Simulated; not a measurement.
The cost of calculations on Ge3N3H3F6

Ge3N3H3F6 has 15 atoms, and is taken here as neutral and with spin multiplicity 1. A run at the MP2/def2-SVP level (237 basis functions) took 11 s, on 4 threads of an Arm Neoverse V2, building on an earlier run.

Neighbour distances: Ge–F 1.74 Å, Ge–N 1.81 Å, N–H 1.03 Å. Single points, run with an electronic-structure code. Settings: no search from other starts. Hardware for each run: 4 threads of an Arm Neoverse V2.

Method     Basis                      Energy (hartree)  Correlation energy (hartree)  HOMO–LUMO gap (eV)  Dipole (D)  Wall time  Notes
PBE-D4     def2-TZVP (441 functions)  −6995.17275       –                             4.83                –           11 s       started from an earlier run
revPBE-D4  def2-TZVP (441 functions)  −6996.14027       –                             4.90                –           11 s       started from an earlier run
r²SCAN-D4  def2-TZVP (441 functions)  −6996.51286       –                             5.55                –           20 s       started from an earlier run
HF         6-31G (168 functions)      −6987.02936       –                             15.10               –           3.3 s
B3LYP-D4   def2-TZVP (441 functions)  −6997.00476       –                             6.81                –           30 s       started from an earlier run
PBE0-D4    def2-TZVP (441 functions)  −6995.32861       –                             7.46                0.03        50 s       started from an earlier run; also forces
MP2        def2-SVP (237 functions)   −6989.05939       −2.26769                      –                   –           11 s       36 frozen orbitals; started from an earlier run

No ratio to PBE-D4/def2-TZVP is drawn for the higher levels, because of different settings or a start from an earlier run.

The MP2/def2-SVP run was launched with:
    dft run in.yaml --threads 4 --pin off --events-out ev --progress --plain --max-ram 6963MiB

Times are wall-clock times, each measured once on a shared host, where other jobs can slow it. The times of the program are those of a development build of December 2026. The results hold for the settings shown, and need not be converged.
